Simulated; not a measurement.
# Timings for BSiN: PBE, CCSD(T) and more

BSiN has 3 atoms, and is taken here with a charge of +1 and with spin multiplicity 4, which need not be its ground state. A run at the CCSD(T)/def2-QZVPP level (184 basis functions) finished in 3.8 min, on 4 threads of an Arm Neoverse V1. Every run below took under five minutes.

Neighbour distances: Si–N 1.61 Å, B–Si 1.86 Å. Single points, computed with an electronic-structure code.

| Method | Basis | Energy (hartree) | Correlation energy (hartree) | Wall time | Hardware | Notes |
| --- | --- | --- | --- | --- | --- | --- |
| PBE | cc-pVDZ (46 functions) | −368.21828 | – | 4.6 s | 1 thread, Arm Neoverse V2 | unrestricted |
| r²SCAN | cc-pVDZ (46 functions) | −368.39763 | – | 10 s | 1 thread, Arm Neoverse V2 | unrestricted; also forces |
| HF | cc-pVDZ (46 functions) | −367.52320 | – | 1.8 s | 1 thread, Arm Neoverse V2 | unrestricted |
| B3LYP | cc-pVDZ (46 functions) | −368.47901 | – | 4.5 s | 1 thread, Arm Neoverse V2 | unrestricted |
| ωB97M-V | cc-pVDZ (46 functions) | −368.41138 | – | 15 s | 1 thread, Arm Neoverse V2 | unrestricted; also forces |
| ωB97X-V | cc-pVDZ (46 functions) | −368.37262 | – | 13 s | 1 thread, Arm Neoverse V2 | unrestricted |
| PBE-QIDH | cc-pVDZ (46 functions) | −368.10153 | – | 8.5 s | 1 thread, Arm Neoverse V2 | 7 frozen orbitals; unrestricted |
| RPA@PBE | cc-pVDZ (46 functions) | −367.92015 | −0.45516 | 7.5 s | 1 thread, Arm Neoverse V2 | 7 frozen orbitals; unrestricted |
| CCSD(T) | cc-pVDZ (46 functions) | −367.78618 | −0.26297 | 15 s | 1 thread, Arm Neoverse V2 | 7 frozen orbitals; unrestricted |
| CCSD(T) | def2-TZVPP (104 functions) | −367.87138 | −0.31575 | 45 s | 1 × NVIDIA H100 + 2 threads, AMD EPYC 7R13 (Zen 3) | 7 frozen orbitals; unrestricted |
| CCSD(T) | def2-QZVPP (184 functions) | −367.90097 | −0.33369 | 3.8 min | 4 threads, Arm Neoverse V1 | 7 frozen orbitals; unrestricted |
| CCSDT(Q) | cc-pVDZ (46 functions) | −367.79974 | −0.29890 | 58 s | 1 thread, Arm Neoverse V2 | 7 frozen orbitals; restricted open-shell |

No ratio to PBE/cc-pVDZ is drawn for the higher levels, because of different hardware or settings or searches for a lower state. ⟨S²⟩ of the unrestricted determinant reaches 4.40, against 3.75 for a pure spin state. The T1 diagnostic reaches 0.087, so coupled cluster is less dependable here than usual.

The CCSD(T)/def2-QZVPP run was launched with `dft run in.yaml --threads 4 --pin off --events-out ev --progress --plain --max-ram 9574MiB`.

Times are wall-clock times, each measured once on a host shared with other jobs, which makes it rough. Other jobs may have used the GPU too. The program was a development build of December 2026, and later builds may differ in speed. Unless noted, its times include a search for a lower state from other starts. Results belong to these settings; their convergence is not shown here.
